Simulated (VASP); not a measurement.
# How long does PBE0 take for CsLiAcO3?

The system is a crystal of composition CsLiAcO3. A run at the PBE0 level (6 atoms, 4×4×4 k mesh) needed 22 min in VASP, with 4 MPI ranks on an Intel Xeon 6975P-C (Granite Rapids).

Cell: 6 atoms, space group R3m, edges of 4.920 Å, angles of 82.4°, 19.37 Å³ per atom. Single points with forces and stress, computed with VASP 6.6.1. Settings: a 4×4×4 k mesh; no spin polarisation.

| Method | Basis | Gap (eV) | Pressure (GPa) | Largest force (eV/Å) | Wall time | Hardware |
| --- | --- | --- | --- | --- | --- | --- |
| PBE | PAW (Ac, Cs_sv, Li_sv, O), 750 eV | none | −0.1 | 0.253 | 1.8 min | 1 MPI rank, Intel Xeon Platinum 8481C (Sapphire Rapids) |
| PBE0 | PAW (Ac, Cs_sv, Li_sv, O), 650 eV | none | −2.1 | 0.182 | 22 min | 4 MPI ranks, Intel Xeon 6975P-C (Granite Rapids) |

No cost ratio is given, since the runs differ in hardware and settings. The time of PBE0 includes a first step with PBE, which took 20 s.

Each step of the PBE0 run was launched with `mpirun -np 4 vasp_std > vasp.out`.

Each time is the wall time of a single run on a host shared with other jobs, which makes it rough. Results belong to these settings; their convergence is not shown here.
